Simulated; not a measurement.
# How long does r²SCAN take for C4H7BO2?

C4H7BO2 (SMILES OB(O)C1C=CC1) has 14 atoms, and is taken here as neutral and with spin multiplicity 1. A run at the r²SCAN-D4/def2-SVP level (133 basis functions) finished in 1.8 s, on 4 threads of an Arm Neoverse V1.

Neighbour distances include: B–O 1.35 to 1.36 Å, C–C 1.33 to 1.56 Å, B–C 1.59 Å, O–H 0.96 Å. Single points, computed with an electronic-structure code. Hardware for each run: 4 threads of an Arm Neoverse V1.
- r²SCAN-D4 (def2-SVP, 133 functions; no search from other starts): 1.8 s; energy −331.55316 hartree
- HF (STO-3G, 42 functions): 0.16 s; energy −325.79049 hartree

No cost ratio is given, since the runs differ in settings.

The r²SCAN-D4/def2-SVP run was launched with `dft run input.yaml --threads 4 --pin off --max-ram 7830MiB --events-out events.jsonl --progress --plain --runs-dir runs`.

Each time is the wall time of a single run on a shared host, where other jobs can slow it. The times of the program are those of a development build of December 2026. Unless noted, its times include a search for a lower state from other starts. Results belong to these settings; their convergence is not shown here.
